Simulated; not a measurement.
# ZrOs2: results and run times by method

The system is a crystal of composition ZrOs2. A run at the r²SCAN level (6 atoms, 8×8×6 k mesh) needed 34 s, on 1 thread of an Intel Xeon at 2.7 GHz. Every run below took under five minutes.

Starting cell: 6 atoms, space group P4/nmm, edges of 3.926, 3.926 and 6.893 Å, angles of 90°, 17.71 Å³ per atom. Relaxation of cell and atoms, computed with an electronic-structure code. Settings: plane waves to 420 eV with PAW; an 8×8×6 k mesh; no spin polarisation. PBE took 2.3 min on 1 thread of an Intel Xeon at 2.7 GHz. Result: relaxed volume 17.73 Å³/atom, no gap.

Another cell: 6 atoms, space group P4/nmm, edges of 3.936, 3.936 and 6.865 Å, angles of 90°, 17.73 Å³ per atom. Single point with forces and stress, computed with an electronic-structure code. Settings: plane waves to 500 eV with PAW; an 8×8×6 k mesh; no spin polarisation. r²SCAN took 34 s on 1 thread of an Intel Xeon at 2.7 GHz. Result: no gap, pressure −3.2 GPa, largest force 0.350 eV/Å.

The r²SCAN run was launched with `dft run input.yaml --threads 1 --pin off --max-ram 2560MiB --backend cpu --events-out ev --progress --plain --runs-dir out`.

Times are wall-clock times, each measured once on a shared host, where other jobs can slow it. The times of the program are those of a development build of December 2026. The results hold for the settings shown, and need not be converged.
